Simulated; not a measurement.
# Timings for CHBrCuF: HF and r²SCAN

CHBrCuF has 5 atoms, and is taken here as neutral and with spin multiplicity 1. A run at the r²SCAN-D4/def2-SVP level (96 basis functions) needed 2.1 s, on 2 threads of an Arm Neoverse V1. Every run below took under ten seconds.

Neighbour distances include: C–Br 1.87 Å, Cu–F 1.88 Å, Cu–C 2.00 Å, C–F 1.40 Å. Single points, run with an electronic-structure code. Each run used 2 threads of an Arm Neoverse V1.
- r²SCAN-D4 (def2-SVP, 96 functions; no search from other starts): 2.1 s; energy −4352.35646 hartree
- HF (STO-3G, 47 functions): 2.7 s; energy −4300.80892 hartree

No ratio is drawn from the two times, since the runs differ in settings.

The r²SCAN-D4/def2-SVP run was launched with `dft run input.yaml --threads 2 --pin off --max-ram 4350MiB --events-out events.jsonl --progress --plain --runs-dir runs`.

Each time is the wall time of a single run on a host shared with other jobs, which makes it rough. The program was a development build of December 2026, and later builds may differ in speed. Unless noted, its times include a search for a lower state from other starts. The results hold for the settings shown, and need not be converged.
